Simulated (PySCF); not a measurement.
What OLYP and PBE0 cost for C6H9F

C6H9F (SMILES CC1=C(F)CCC1) has 16 atoms, and is taken here as neutral and with spin multiplicity 1. An NMR calculation at the PBE0/pcSseg-1 level (164 basis functions) took 21 s in PySCF, on 1 thread of an AMD EPYC 7R43 (Zen 3). Every run below took under a minute.

Neighbour distances: C–F 1.35 Å, C–C 1.32 to 1.54 Å, C–H 1.09 Å. NMR calculations with field gradients, run with PySCF 2.14.0 (with in-house routines). Settings: density fitting.

Method  Basis                     Mean C shielding (ppm)  Mean H shielding (ppm)  HOMO–LUMO gap (eV)  Wall time  Hardware
OLYP    6-31G (81 functions)      136.0                   30.95                   5.52                11 s       1 thread, Arm Neoverse V2
PBE0    pcSseg-1 (164 functions)  122.0                   29.62                   7.58                21 s       1 thread, AMD EPYC 7R43 (Zen 3)

No cost ratio is given, since the runs differ in hardware and settings.

Times are wall-clock times, each measured once on a shared host, where other jobs can slow it. The results hold for the settings shown, and need not be converged.
